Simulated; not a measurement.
# How long does CCSDT(Q) take for CH5Al?

CH5Al has 7 atoms, and is taken here as neutral and with spin multiplicity 3, which need not be its ground state. A run at the CCSDT(Q)/cc-pVDZ level (57 basis functions) finished in 84 s, on 1 thread of an Arm Neoverse V1. Every run below took under five minutes.

Neighbour distances: Al–H 1.47 to 1.59 Å, C–H 1.08 Å. No bond of normal length joins AlH3 and CH2, which come within 1.97 Å. The geometry need not be a minimum. Single points, run with an electronic-structure code. Each run used 1 thread of an Arm Neoverse V1.

| Method | Basis | Energy (hartree) | Correlation energy (hartree) | Dipole (D) | Wall time | Notes |
| --- | --- | --- | --- | --- | --- | --- |
| BLYP | cc-pVDZ (57 functions) | −283.29925 | – | – | 1.6 s | unrestricted |
| PBE | cc-pVDZ (57 functions) | −283.11984 | – | – | 1.6 s | unrestricted |
| r²SCAN | cc-pVDZ (57 functions) | −283.27898 | – | 0.43 | 3.7 s | unrestricted; also forces |
| HF | cc-pVDZ (57 functions) | −282.53883 | – | – | 0.45 s | unrestricted |
| B3LYP | cc-pVDZ (57 functions) | −283.36236 | – | – | 1.9 s | unrestricted |
| PBE0 | cc-pVDZ (57 functions) | −283.16136 | – | 0.50 | 2.4 s | unrestricted; also forces |
| ωB97X-V | cc-pVDZ (57 functions) | −283.27348 | – | – | 8.0 s | unrestricted |
| B2PLYP | cc-pVDZ (57 functions) | −283.15697 | – | – | 2.2 s | 6 frozen orbitals; unrestricted |
| MP2 | cc-pVDZ (57 functions) | −282.71396 | −0.17514 | – | 0.93 s | 6 frozen orbitals; unrestricted; also forces |
| RPA@PBE | cc-pVDZ (57 functions) | −282.90010 | −0.38229 | – | 2.2 s | 6 frozen orbitals; unrestricted |
| SC-NEVPT2(4,4) | cc-pVDZ (57 functions) | −282.71358 | – | – | 2.6 s | frozen core; restricted open-shell |
| CCSD(T) | cc-pVDZ (57 functions) | −282.76175 | −0.22293 | – | 7.0 s | 6 frozen orbitals; unrestricted; also forces |
| CCSDT | 6-31G* (44 functions) | −282.69802 | −0.17969 | – | 11 s | 6 frozen orbitals; unrestricted; no search from other starts |
| CCSDT(Q) | cc-pVDZ (57 functions) | −282.76272 | −0.22389 | – | 84 s | 6 frozen orbitals; unrestricted |

No ratio to PBE/cc-pVDZ is drawn for the higher levels, because of different settings or searches for a lower state. CCSDT(Q)/cc-pVDZ lies 0.97 millihartree below CCSD(T)/cc-pVDZ.

The CCSDT(Q)/cc-pVDZ run was launched with `dft run in.yaml --threads 1 --pin off --events-out ev --progress --plain --max-ram 2393MiB`.

Times are wall-clock times, each measured once on a host shared with other jobs, which makes it rough. The times of the program are those of a development build of December 2026. Unless noted, its times include a search for a lower state from other starts. The results hold for the settings shown, and need not be converged.
